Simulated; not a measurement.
# How long does CCSD(T) take for GeSi2N2H10?

GeSi2N2H10 (SMILES N[SiH2]N[SiH2][GeH3]) has 15 atoms, and is taken here as neutral and with spin multiplicity 1. A run at the CCSD(T)/def2-SVP level (146 basis functions) needed 78 s, on 2 threads of an Intel Xeon at 2.5 GHz (Skylake/Cascade Lake). Every run below took under five minutes.

Neighbour distances include: Ge–Si 2.38 Å, Si–N 1.73 to 1.75 Å, Ge–H 1.54 to 1.55 Å, Si–H 1.50 Å. Single points, run with an electronic-structure code. Hardware for each run: 2 threads of an Intel Xeon at 2.5 GHz (Skylake/Cascade Lake).
- MP2 (def2-TZVPP, 334 functions; 21 frozen orbitals): 38 s; energy −2769.05606 hartree, correlation energy −0.94535 hartree
- CCSD(T) (def2-SVP, 146 functions; 21 frozen orbitals): 78 s; energy −2768.36245 hartree, correlation energy −0.86346 hartree

No ratio is drawn from the two times, since the runs differ in settings.

Another geometry was used too. Neighbour distances include: Ge–Si 2.32 Å, Si–N 1.72 to 1.73 Å, Ge–H 1.50 to 1.51 Å, Si–H 1.46 to 1.47 Å. Single point, run with an electronic-structure code. Settings: def2-SVP (146 functions); no search from other starts. r²SCAN-D4 took 6.0 s on 2 threads of an Intel Xeon at 2.5 GHz (Skylake/Cascade Lake). Result: energy −2770.91375 hartree, HOMO–LUMO gap 5.50 eV.

The CCSD(T)/def2-SVP run was launched with `dft run input.yaml --threads 2 --pin off --max-ram 5220MiB --events-out events.jsonl --progress --plain --runs-dir runs`.

Times are wall-clock times, each measured once on a shared host, where other jobs can slow it. The program was a development build of December 2026, and later builds may differ in speed. Unless noted, its times include a search for a lower state from other starts. Results belong to these settings; their convergence is not shown here.
